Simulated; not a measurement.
# What HF and r²SCAN cost for CH10GeSi2

CH10GeSi2 (SMILES [SiH3][CH2][GeH2][SiH3]) has 14 atoms, and is taken here as neutral and with spin multiplicity 1. A run at the r²SCAN-D4/def2-SVP level (132 basis functions) took 2.0 s, on 2 threads of an Intel Xeon Platinum 8375C (Ice Lake). Every run below took under ten seconds.

Neighbour distances include: Ge–Si 2.34 Å, Ge–C 1.98 Å, Si–C 1.90 Å, Ge–H 1.52 Å. Single points, computed with an electronic-structure code. Each run used 2 threads of an Intel Xeon Platinum 8375C (Ice Lake).

| Method | Basis | Energy (hartree) | Wall time | Notes |
| --- | --- | --- | --- | --- |
| r²SCAN-D4 | def2-SVP (132 functions) | −2699.53739 | 2.0 s | no search from other starts |
| HF | STO-3G (51 functions) | −2666.24069 | 0.32 s |  |

No cost ratio is given, since the runs differ in settings.

The r²SCAN-D4/def2-SVP run was launched with `dft run input.yaml --threads 2 --pin off --max-ram 4350MiB --events-out events.jsonl --progress --plain --runs-dir runs`.

Times are wall-clock times, each measured once on a shared host, where other jobs can slow it. The program was a development build of December 2026, and later builds may differ in speed. Unless noted, its times include a search for a lower state from other starts. Results belong to these settings; their convergence is not shown here.
